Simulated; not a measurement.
# Timings for MoH4O4F2: LDA and CAM-B3LYP

MoH4O4F2 has 11 atoms, and is taken here with a charge of −1 and with spin multiplicity 2. A run at the CAM-B3LYP/def2-TZVPD level (316 basis functions) took 97 s, on 8 threads of an AMD EPYC.

Neighbour distances: Mo–F 1.88 Å, Mo–O 1.84 to 1.90 Å, O–H 0.96 Å. Single point with forces, run with an electronic-structure code. Settings: def2-TZVPD (316 functions); unrestricted; core potential. CAM-B3LYP took 97 s on 8 threads of an AMD EPYC. Result: energy −571.50379 hartree.

Another geometry was used too. Neighbour distances: Mo–F 1.85 to 2.07 Å, Mo–O 1.59 to 2.38 Å, Mo–H 2.11 Å, O–H 0.66 to 1.08 Å. No bond of normal length joins MoH3O4F2 and H, which come within 1.25 Å. The geometry need not be a minimum. Single point, computed with an electronic-structure code. Settings: STO-3G (61 functions); unrestricted. LDA took 2.8 s on 8 threads of an AMD EPYC. Result: energy −4425.09224 hartree.

The CAM-B3LYP/def2-TZVPD run was launched with `dft run in.yaml --threads 8 --pin off --events-out ev --progress --plain --max-ram 20889MiB`.

Each time is the wall time of a single run on a host shared with other jobs, which makes it rough. The times of the program are those of a development build of December 2026. Unless noted, its times include a search for a lower state from other starts. Results belong to these settings; their convergence is not shown here.
